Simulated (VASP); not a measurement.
The cost of calculations on Ca6

The system is a slab of composition Ca6. A run at the r²SCAN level (6 atoms, 3×5×1 k mesh) finished in 23 min in VASP, with 1 MPI rank on an Intel Xeon Platinum 8488C (Sapphire Rapids).

Cell: 6 atoms, edges of 4.386, 4.386 and 30.964 Å, angles of 90°. Single point with forces and stress, run with VASP 6.6.1. Settings: plane waves to 520 eV with PAW (Ca_sv); a 9×9×1 k mesh; no spin polarisation. PBE took 16 min with 1 MPI rank on an AMD EPYC 7R13 (Zen 3). Result: no gap.

Another structure of this composition: 6 atoms, edges of 6.336, 3.880 and 25.145 Å, angles of 90°. Single point with forces, stress and fields on a grid, run with VASP 6.6.1. Settings: plane waves to 520 eV with PAW (Ca_sv); a 3×5×1 k mesh; no spin polarisation. r²SCAN took 23 min with 1 MPI rank on an Intel Xeon Platinum 8488C (Sapphire Rapids). Result: no gap, largest force 0.261 eV/Å.

The time of r²SCAN includes a first step with PBE, which took 2.9 min.

Each step of the r²SCAN run was launched with:
    mpirun -np 1 vasp_std > vasp.out

Each time is the wall time of a single run on a host shared with other jobs, which makes it rough. Results belong to these settings; their convergence is not shown here.
